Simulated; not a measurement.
# The cost of calculations on Ag2H

Ag2H has 3 atoms, and is taken here as neutral and with spin multiplicity 2. A run at the CCSD(T)/def2-TZVPP level (126 basis functions) finished in 38 s, on 4 threads of an Arm Neoverse V2, building on an earlier run. Every run below took under a minute.

Neighbour distances: Ag–Ag 2.64 Å, Ag–H 1.62 Å. Single points, run with an electronic-structure code. Settings: unrestricted; no search from other starts; core potential; started from an earlier run. Each one ran with 4 threads of an Arm Neoverse V2.
- PBE-D4 (def2-TZVP, 86 functions; also forces): 1.2 s; energy −294.58313 hartree, dipole 2.02 D
- r²SCAN-D4 (def2-TZVP, 86 functions): 2.4 s; energy −294.65199 hartree
- HF (def2-TZVP, 86 functions): 0.45 s; energy −292.77216 hartree
- B3LYP-D4 (def2-TZVP, 86 functions): 1.2 s; energy −294.66847 hartree
- PBE0-D4 (def2-TZVP, 86 functions): 1.8 s; energy −294.53794 hartree
- CCSD(T) (def2-TZVPP, 126 functions; no frozen orbitals): 38 s; energy −294.11966 hartree, correlation energy −1.34603 hartree

No ratio to PBE-D4/def2-TZVP is drawn for the higher levels, since the runs differ in settings.

The CCSD(T)/def2-TZVPP run was launched with `dft run in.yaml --threads 4 --pin off --events-out ev --progress --plain --max-ram 3916MiB`.

Times are wall-clock times, each measured once on a host shared with other jobs, which makes it rough. The times of the program are those of a development build of December 2026. Results belong to these settings; their convergence is not shown here.
